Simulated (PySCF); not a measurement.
# What PBE and PBE0 cost for C6H3ClS

C6H3ClS (SMILES C#Cc1sccc1Cl) has 11 atoms, and is taken here as neutral and with spin multiplicity 1. A TDDFT calculation at the PBE0/def2-SVPD level (198 basis functions) finished in 41 s in PySCF, on 1 thread of an Intel Xeon Platinum 8259CL (Cascade Lake).

Neighbour distances: C–Cl 1.72 Å, C–S 1.72 to 1.74 Å, C–C 1.20 to 1.41 Å, C–H 1.05 to 1.07 Å. TDDFT calculations with polarisability, computed with PySCF 2.14.0 (with in-house routines). Settings: density fitting. Each run used 1 thread of an Intel Xeon Platinum 8259CL (Cascade Lake).
- PBE (aug-cc-pVDZ, 219 functions; 6 singlets): 1.9 min; lowest singlet excitation 4.38 eV, HOMO–LUMO gap 3.50 eV
- PBE0 (def2-SVPD, 198 functions; 6 singlets and 2 triplets): 41 s; lowest singlet excitation 4.72 eV, HOMO–LUMO gap 5.28 eV

No cost ratio is given, since the runs differ in settings.

Each time is the wall time of a single run on a shared host, where other jobs can slow it. Results belong to these settings; their convergence is not shown here.
